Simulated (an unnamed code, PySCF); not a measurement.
# Timings for C7H9N: LDA, CCSD(T) and more

C7H9N (SMILES Cc1ccc(N)cc1) has 17 atoms, and is taken here as neutral and with spin multiplicity 1. A run at the CCSD(T)/def2-TZVPP level (374 basis functions) needed 29 s in the unnamed code, on one NVIDIA H100 GPU and 2 threads of an AMD EPYC 7R13 (Zen 3).

Neighbour distances: C–N 1.39 Å, C–C 1.38 to 1.50 Å, N–H 1.01 Å, C–H 1.09 to 1.10 Å. Single points, computed with the unnamed code. Each run used one NVIDIA H100 GPU and 2 threads of an AMD EPYC 7R13 (Zen 3).

| Method | Basis | Energy (hartree) | Correlation energy (hartree) | HOMO–LUMO gap (eV) | Dipole (D) | Wall time | Notes |
| --- | --- | --- | --- | --- | --- | --- | --- |
| LDA | def2-TZVPP (374 functions) | −324.07993 | – | 3.75 | – | 4.6 s |  |
| BLYP-D4 | def2-TZVPP (374 functions) | −326.93441 | – | 3.81 | – | 7.0 s |  |
| B97M-V | def2-TZVPP (374 functions) | −327.05397 | – | 4.21 | – | 4.4 s |  |
| r²SCAN-D4 | def2-TZVPP (374 functions) | −326.85747 | – | 4.15 | 1.42 | 10 s | also forces |
| HSE06-D4 | def2-TZVPP (374 functions) | −326.64652 | – | 4.93 | – | 7.5 s |  |
| LC-ωPBE | def2-TZVPP (374 functions) | −326.81230 | – | 10.20 | – | 9.5 s |  |
| PBE0-D4 | def2-TZVPP (374 functions) | −326.66615 | – | 5.69 | – | 6.5 s |  |
| PBE-QIDH | def2-TZVPP (374 functions) | −326.59944 | – | – | – | 12 s | 8 frozen orbitals |
| MP2 | def2-QZVPP (726 functions) | −326.32672 | −1.42094 | – | – | 12 s | 8 frozen orbitals |
| RPA@PBE | def2-TZVPP (374 functions) | −326.94881 | −2.12716 | – | – | 9.0 s | 8 frozen orbitals |
| CCSD(T) | def2-TZVPP (374 functions) | −326.33036 | −1.43870 | – | – | 29 s | 8 frozen orbitals |

No ratio to LDA/def2-TZVPP is drawn for the higher levels, because of different settings or a GPU on a shared host.

Another geometry was used too. Neighbour distances: C–N 1.38 Å, C–C 1.38 to 1.50 Å, N–H 1.01 Å, C–H 1.08 to 1.09 Å. NMR calculations, computed with PySCF 2.14.0 (with in-house routines). Settings: pcSseg-1 (181 functions); density fitting. Each one ran with 1 thread of an Arm Neoverse V2.

| Method | Mean C shielding (ppm) | Mean H shielding (ppm) | HOMO–LUMO gap (eV) | Notes |
| --- | --- | --- | --- | --- |
| BLYP | 63.8 | 27.36 | 3.81 |  |
| PBE0 | 71.5 | 27.12 | 5.71 | also field gradients |

The CCSD(T)/def2-TZVPP run was launched with `dft run in.yaml --threads 2 --pin off --events-out ev --progress --plain --max-ram 32768MiB --backend cuda --devices 0, --max-vram 18GiB`.

Times are wall-clock times, each measured once on a shared host, where other jobs can slow it. Other jobs may have used the GPU too. The unnamed code was a development build of December 2026, and later builds may differ in speed. Unless noted, its times include a search for a lower state from other starts. The results hold for the settings shown, and need not be converged.
